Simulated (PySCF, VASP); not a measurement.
# How long does G₀W₀@PBE0 take for CrO2ClF?

The system is CrO2ClF in a periodic box. A run at the G₀W₀@PBE0 level (5 atoms, 1×1×1 k mesh) finished in 86 s in PySCF, on 2 threads of an Intel Xeon at 2.7 GHz, building on an earlier run.

Cell: 5 atoms, edges of 12.000 Å, angles of 90°. Single points, run with PySCF 2.14.0. Settings: Gaussian basis 6-31g* (all-electron); a 1×1×1 k mesh; no spin polarisation; integrals read from an earlier run. Each one ran with 2 threads of an Intel Xeon at 2.7 GHz.

| Method | Gap (eV) | Correlation energy (eV/atom) | Wall time | Notes |
| --- | --- | --- | --- | --- |
| RPA@PBE | – | −9.530 | 78 s | 13 frozen bands; time includes a second solve with a finite-size correction |
| G₀W₀@PBE0 | 8.93 | – | 86 s | 13 frozen bands |

No cost ratio is given, because of a start from an earlier run. The 8.93 eV of G₀W₀@PBE0 is a quasiparticle gap; its starting point has 4.96 eV.

The cell is the same as above. Single points with forces, stress and populations, computed with VASP 6.6.1. Settings: plane waves to 520 eV with PAW (Cl, Cr_pv, F, O); a 1×1×1 k mesh; spin-polarised. Each run used 1 MPI rank on an AMD EPYC 9R14 (Zen 4).

| Method | Gap (eV) | Largest force (eV/Å) |
| --- | --- | --- |
| PBE | 2.77 | 2.673 |
| HSE06 | 4.24 | 1.001 |

The forces show that the atoms are well away from equilibrium.

The G₀W₀@PBE0 run was launched with `OMP_NUM_THREADS=2 python -u run.py > log`.

Times are wall-clock times, each measured once on a shared host, where other jobs can slow it. Gaps lie between the cell's highest filled and lowest empty level on the k mesh. Some runs may not have reached the lowest state. Results belong to these settings; their convergence is not shown here.
